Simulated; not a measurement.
How long does CCSD(T) take for C2H5BFGa?

C2H5BFGa has 10 atoms, and is taken here as neutral and with spin multiplicity 1. A run at the CCSD(T)/def2-SVP level (113 basis functions) needed 12 s, on 2 threads of an Arm Neoverse V2. Every run below took under a minute.

Neighbour distances include: Ga–C 2.29 Å, Ga–B 2.37 Å, B–F 1.39 Å, C–C 1.55 Å. Single points, run with an electronic-structure code. Hardware for each run: 2 threads of an Arm Neoverse V2.

Method   Basis                       Energy (hartree)  Correlation energy (hartree)  HOMO–LUMO gap (eV)  Dipole (D)  Wall time  Notes
PBE0     def2-TZVPD (250 functions)  −2128.40429       –                             4.99                2.56        9.0 s      also forces
MP2      def2-TZVPP (242 functions)  −2127.03642       −0.91573                      –                   –           5.4 s      13 frozen orbitals
CCSD(T)  def2-SVP (113 functions)    −2126.45065       −0.81515                      –                   –           12 s       13 frozen orbitals

No ratio to PBE0/def2-TZVPD is drawn for MP2/def2-TZVPP or CCSD(T)/def2-SVP, since the runs differ in settings.

The CCSD(T)/def2-SVP run was launched with:
    dft run input.yaml --threads 2 --pin off --max-ram 4350MiB --events-out events.jsonl --progress --plain --runs-dir runs

Times are wall-clock times, each measured once on a shared host, where other jobs can slow it. The times of the program are those of a development build of December 2026. Unless noted, its times include a search for a lower state from other starts. Results belong to these settings; their convergence is not shown here.
